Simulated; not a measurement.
# What HF and r²SCAN cost for C2H2Ga2

C2H2Ga2 has 6 atoms, and is taken here as neutral and with spin multiplicity 1. A run at the r²SCAN-D4/def2-SVP level (102 basis functions) needed 2.1 s, on 2 threads of an Arm Neoverse V1. Every run below took under ten seconds.

Neighbour distances: Ga–C 2.14 Å, C–C 1.22 Å, Ga–H 1.89 Å, C–H 1.06 Å. No bond of normal length joins C2HGa and GaH, which come within 2.73 Å. Single points, computed with an electronic-structure code. Hardware for each run: 2 threads of an Arm Neoverse V1.
- r²SCAN-D4 (def2-SVP, 102 functions; no search from other starts): 2.1 s; energy −3926.39737 hartree
- HF (STO-3G, 48 functions): 2.6 s; energy −3877.47181 hartree

No cost ratio is given, since the runs differ in settings.

The r²SCAN-D4/def2-SVP run was launched with `dft run input.yaml --threads 2 --pin off --max-ram 4350MiB --events-out events.jsonl --progress --plain --runs-dir runs`.

Times are wall-clock times, each measured once on a shared host, where other jobs can slow it. The times of the program are those of a development build of December 2026. Unless noted, its times include a search for a lower state from other starts. The results hold for the settings shown, and need not be converged.
